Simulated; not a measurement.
# TiAl15N16 at 2 levels of theory: results, times and hardware

The system is a supercell of composition TiAl15N16 with a charge of +1 per cell. A run at the r²SCAN level (32 atoms, 4×4×2 k mesh) finished in 50 s, on 1 thread of an Intel Xeon Platinum 8488C (Sapphire Rapids).

Starting cell: 32 atoms, edges of 6.226, 6.226 and 9.962 Å, angles of 90°, 90° and 120°, 10.45 Å³ per atom. Relaxation of the atoms, computed with an electronic-structure code. Further output: populations and field gradients. Settings: plane waves to 420 eV with PAW; a 4×4×2 k mesh; no spin polarisation. PBE took 77 s on 1 thread of an Intel Xeon Platinum 8488C (Sapphire Rapids). Result: gap 3.30 eV.

Cell: 32 atoms, edges of 6.226, 6.226 and 9.962 Å, angles of 90°, 90° and 120°, 10.45 Å³ per atom. Its atoms' positions may differ from those above. Single point with forces, stress, populations and field gradients, run with an electronic-structure code. Settings: plane waves to 500 eV with PAW; a 4×4×2 k mesh; no spin polarisation. r²SCAN took 50 s on 1 thread of an Intel Xeon Platinum 8488C (Sapphire Rapids). Result: gap 3.71 eV, largest force 0.037 eV/Å.

The r²SCAN run was launched with `dft run input.yaml --threads 1 --pin off --max-ram 3072MiB --backend cpu --events-out ev --progress --plain --runs-dir out`.

Times are wall-clock times, each measured once on a host shared with other jobs, which makes it rough. The program was a development build of December 2026, and later builds may differ in speed. Gaps lie between the cell's highest filled and lowest empty level on the k mesh. Results belong to these settings; their convergence is not shown here.
